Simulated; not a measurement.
# Timings for SiAsH2: PBE, CCSDTQ and more

SiAsH2 has 4 atoms, and is taken here with a charge of +1 and with spin multiplicity 5, which need not be its ground state. A run at the CCSDTQ/STO-3G level (29 basis functions) took 15 s, on 1 thread of an Arm Neoverse V1. Every run below took under a minute.

Neighbour distances: Si–As 2.42 Å, As–H 1.53 Å. Single points, computed with an electronic-structure code. Each one ran with 1 thread of an Arm Neoverse V1.

| Method | Basis | Energy (hartree) | Correlation energy (hartree) | Wall time | Notes |
| --- | --- | --- | --- | --- | --- |
| LDA | cc-pVDZ (55 functions) | −2521.53294 | – | 1.1 s | unrestricted |
| PBE | cc-pVDZ (55 functions) | −2525.53119 | – | 1.8 s | unrestricted |
| r²SCAN | cc-pVDZ (55 functions) | −2525.98551 | – | 5.5 s | unrestricted; also forces |
| HF | cc-pVDZ (55 functions) | −2523.83099 | – | 0.99 s | unrestricted |
| B3LYP | cc-pVDZ (55 functions) | −2526.07085 | – | 2.6 s | unrestricted |
| BHLYP | cc-pVDZ (55 functions) | −2525.99864 | – | 2.5 s | unrestricted |
| ωB97M-V | cc-pVDZ (55 functions) | −2525.85624 | – | 14 s | unrestricted; also forces |
| B2PLYP | cc-pVDZ (55 functions) | −2525.46590 | – | 2.8 s | 19 frozen orbitals; unrestricted |
| MP2 | STO-3G (29 functions) | −2495.72230 | −0.03378 | 0.27 s | 19 frozen orbitals; restricted open-shell |
| RPA@PBE | cc-pVDZ (55 functions) | −2524.08447 | −0.28663 | 2.4 s | 19 frozen orbitals; unrestricted |
| SC-NEVPT2(8,8) | cc-pVDZ (55 functions) | −2523.95575 | – | 12 s | frozen core; restricted open-shell; also forces |
| CCSD(T) | cc-pVDZ (55 functions) | −2523.99485 | −0.16386 | 6.0 s | 19 frozen orbitals; unrestricted; also forces |
| CCSDT(Q) | cc-pVDZ (55 functions) | −2523.99651 | −0.16552 | 21 s | 19 frozen orbitals; unrestricted |
| CCSDTQ | STO-3G (29 functions) | −2495.74320 | −0.05418 | 15 s | 19 frozen orbitals; unrestricted |

No ratio to PBE/cc-pVDZ is drawn for the higher levels, because of different settings or searches for a lower state. CCSDT(Q)/cc-pVDZ lies 1.66 millihartree below CCSD(T)/cc-pVDZ.

The CCSDTQ/STO-3G run was launched with `dft run in.yaml --threads 1 --pin off --events-out ev --progress --plain --max-ram 2393MiB`.

Times are wall-clock times, each measured once on a shared host, where other jobs can slow it. The times of the program are those of a development build of December 2026. Unless noted, its times include a search for a lower state from other starts. The results hold for the settings shown, and need not be converged.
